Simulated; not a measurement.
# What PBE and CCSD(T) cost for CH3SSe

CH3SSe has 6 atoms, and is taken here with a charge of −1 and with spin multiplicity 1. A run at the CCSD(T)/def2-TZVPPD level (196 basis functions) finished in 1.9 min, on 2 threads of an Arm Neoverse V1.

Neighbour distances: Se–S 2.59 Å, C–Se 1.78 Å, S–H 1.34 Å, C–H 1.09 Å. Single points, computed with an electronic-structure code. Settings: def2-TZVPPD (196 functions). Each run used 2 threads of an Arm Neoverse V1.
- PBE-D4: 2.9 s; energy −2839.12656 hartree
- r²SCAN-D4: 6.5 s; energy −2839.63910 hartree
- B3LYP-D4: 4.7 s; energy −2839.76912 hartree
- PBE0-D4: 4.1 s; energy −2839.22971 hartree, HOMO–LUMO gap 4.07 eV
- ωB97M-V: 14 s; energy −2839.51216 hartree
- CCSD(T) (15 frozen orbitals): 1.9 min; energy −2837.70456 hartree, correlation energy −0.71597 hartree

With matching settings and hardware, r²SCAN-D4 took about 2.2 times as long as PBE-D4, ωB97M-V about 4.8 times and CCSD(T) about 38 times.

The CCSD(T) run was launched with `dft run in.yaml --threads 2 --pin off --events-out ev --progress --plain --max-ram 4352MiB`.

Times are wall-clock times, each measured once on a shared host, where other jobs can slow it. The times of the program are those of a development build of December 2026. Unless noted, its times include a search for a lower state from other starts. The results hold for the settings shown, and need not be converged.
